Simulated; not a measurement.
# How long does PBE0 take for CdNH2Br?

CdNH2Br has 5 atoms, and is taken here with a charge of +1 and with spin multiplicity 2. A run at the PBE0/def2-TZVPD level (152 basis functions) needed 21 s, on 2 threads of an Arm Neoverse V2. Every run below took under a minute.

Neighbour distances: Cd–Br 2.41 Å, Cd–N 2.01 Å, N–H 1.02 Å. Single point, computed with an electronic-structure code. Settings: def2-TZVPD (152 functions); unrestricted; core potential. PBE0 took 21 s on 2 threads of an Arm Neoverse V2. Result: energy −2797.24127 hartree.

Another geometry was used too. Neighbour distances: Cd–Br 2.45 Å, Cd–N 1.94 Å, N–H 1.05 to 1.10 Å. The geometry need not be a minimum. Single point with forces, computed with an electronic-structure code. Settings: def2-SVP (87 functions); unrestricted; no search from other starts; core potential. CAM-B3LYP took 1.9 s on 4 threads of an Arm Neoverse V2. Result: energy −2797.24544 hartree.

The PBE0/def2-TZVPD run was launched with `dft run input.yaml --threads 2 --pin off --max-ram 5220MiB --events-out events.jsonl --progress --plain --runs-dir runs`.

Times are wall-clock times, each measured once on a host shared with other jobs, which makes it rough. The program was a development build of December 2026, and later builds may differ in speed. Unless noted, its times include a search for a lower state from other starts. Results belong to these settings; their convergence is not shown here.
